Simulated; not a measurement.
# The cost of calculations on C5H16OSi2

C5H16OSi2 has 24 atoms, and is taken here with a charge of −1 and with spin multiplicity 2. A run at the PBE-QIDH/def2-TZVPD level (455 basis functions) needed 18 s, on one NVIDIA H100 GPU and 2 threads of an AMD EPYC 7R13 (Zen 3), building on an earlier run.

Neighbour distances: Si–O 1.66 to 1.67 Å, Si–C 1.87 to 1.88 Å, Si–H 1.50 Å, C–H 1.10 Å. Single points, run with an electronic-structure code. Settings: def2-TZVPD (455 functions); unrestricted; no search from other starts. Each run used one NVIDIA H100 GPU and 2 threads of an AMD EPYC 7R13 (Zen 3).
- PBE-D4 (started from an earlier run): 10 s; energy −853.97810 hartree
- PBE0-D4: 14 s; energy −854.07169 hartree
- PBE-QIDH (16 frozen orbitals; started from an earlier run): 18 s; energy −853.83398 hartree

No ratio to PBE-D4 is drawn for PBE0-D4 or PBE-QIDH, because of different settings or a start from an earlier run. The highest filled level lies above zero in at least one run, where the extra charge is then held only by the finite basis.

The PBE-QIDH run was launched with `dft run in.yaml --threads 2 --pin off --events-out ev --progress --plain --max-ram 32768MiB --backend cuda --devices 0, --max-vram 18GiB`.

Times are wall-clock times, each measured once on a shared host, where other jobs can slow it. Other jobs may have used the GPU too. The program was a development build of December 2026, and later builds may differ in speed. Results belong to these settings; their convergence is not shown here.
